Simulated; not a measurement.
# BSiH2O3Br at 2 levels of theory: results, times and hardware

BSiH2O3Br (SMILES O=BBr.O=[SiH]O) has 8 atoms, and is taken here as neutral and with spin multiplicity 1. A run at the r²SCAN-D4/def2-SVP level (116 basis functions) took 2.1 s, on 2 threads of an Intel Xeon Platinum 8259CL (Cascade Lake). Every run below took under ten seconds.

Neighbour distances include: B–Br 1.80 Å, Si–O 1.51 to 1.60 Å, B–O 1.19 Å, Si–H 1.44 Å. No bond of normal length joins BOBr and SiH2O2, which come within 2.09 Å. Single points, run with an electronic-structure code. Each one ran with 2 threads of an Intel Xeon Platinum 8259CL (Cascade Lake).

| Method | Basis | Energy (hartree) | HOMO–LUMO gap (eV) | Wall time | Notes |
| --- | --- | --- | --- | --- | --- |
| r²SCAN-D4 | def2-SVP (116 functions) | −3114.74528 | 5.81 | 2.1 s | no search from other starts |
| HF | STO-3G (49 functions) | −3077.34780 | – | 0.48 s |  |

No ratio is drawn from the two times, since the runs differ in settings.

The r²SCAN-D4/def2-SVP run was launched with `dft run input.yaml --threads 2 --pin off --max-ram 4350MiB --events-out events.jsonl --progress --plain --runs-dir runs`.

Each time is the wall time of a single run on a host shared with other jobs, which makes it rough. The program was a development build of December 2026, and later builds may differ in speed. Unless noted, its times include a search for a lower state from other starts. The results hold for the settings shown, and need not be converged.
